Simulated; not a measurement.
# How long does CCSD(T) take for AlHSO?

AlHSO (SMILES [O-][Al+][SH]) has 4 atoms, and is taken here as neutral and with spin multiplicity 1. A run at the CCSD(T)/def2-TZVPP level (129 basis functions) finished in 5.1 s, on 1 thread of an Arm Neoverse V2.

Neighbour distances: Al–S 2.18 Å, Al–O 1.62 Å, S–H 1.37 Å. Single points, run with an electronic-structure code. Hardware for each run: 1 thread of an Arm Neoverse V2.
- PBE0 (def2-TZVPD, 138 functions; also forces): 3.3 s; energy −716.19144 hartree, HOMO–LUMO gap 5.10 eV, dipole 4.94 D
- CCSD(T) (def2-TZVPP, 129 functions; 11 frozen orbitals): 5.1 s; energy −715.49390 hartree, correlation energy −0.53576 hartree

No ratio is drawn from the two times, since the runs differ in settings.

Another geometry was used too. Neighbour distances: Al–S 2.19 Å, Al–O 1.56 Å, S–H 1.34 Å. Single point, run with an electronic-structure code. Settings: def2-SVP (55 functions); no search from other starts. r²SCAN-D4 took 1.0 s on 1 thread of an Arm Neoverse V2. Result: energy −716.11658 hartree.

The CCSD(T)/def2-TZVPP run was launched with `dft run input.yaml --threads 1 --pin off --max-ram 2610MiB --events-out events.jsonl --progress --plain --runs-dir runs`.

Times are wall-clock times, each measured once on a host shared with other jobs, which makes it rough. The program was a development build of December 2026, and later builds may differ in speed. Unless noted, its times include a search for a lower state from other starts. The results hold for the settings shown, and need not be converged.
